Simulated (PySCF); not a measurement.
# C4H8O at 2 levels of theory: results, times and hardware

C4H8O (SMILES COC1CC1) has 13 atoms, and is taken here as neutral and with spin multiplicity 1. An NMR calculation at the PBE0/pcSseg-1 level (125 basis functions) took 19 s in PySCF, on 1 thread of an Arm Neoverse N1. Every run below took under five minutes.

Neighbour distances: C–O 1.38 to 1.40 Å, C–C 1.49 to 1.51 Å, C–H 1.09 to 1.11 Å. NMR calculations, run with PySCF 2.14.0 (with in-house routines). Settings: density fitting. Each run used 1 thread of an Arm Neoverse N1.
- PBE0 (pcSseg-1, 125 functions; also field gradients and fields on a grid): 19 s; mean C shielding 153.1 ppm, mean H shielding 29.52 ppm, HOMO–LUMO gap 8.82 eV
- ωB97X-D (pcSseg-2, 292 functions): 65 s; mean C shielding 151.7 ppm, mean H shielding 29.55 ppm, HOMO–LUMO gap 11.56 eV

No ratio is drawn from the two times, since the runs differ in settings.

Each time is the wall time of a single run on a host shared with other jobs, which makes it rough. Results belong to these settings; their convergence is not shown here.
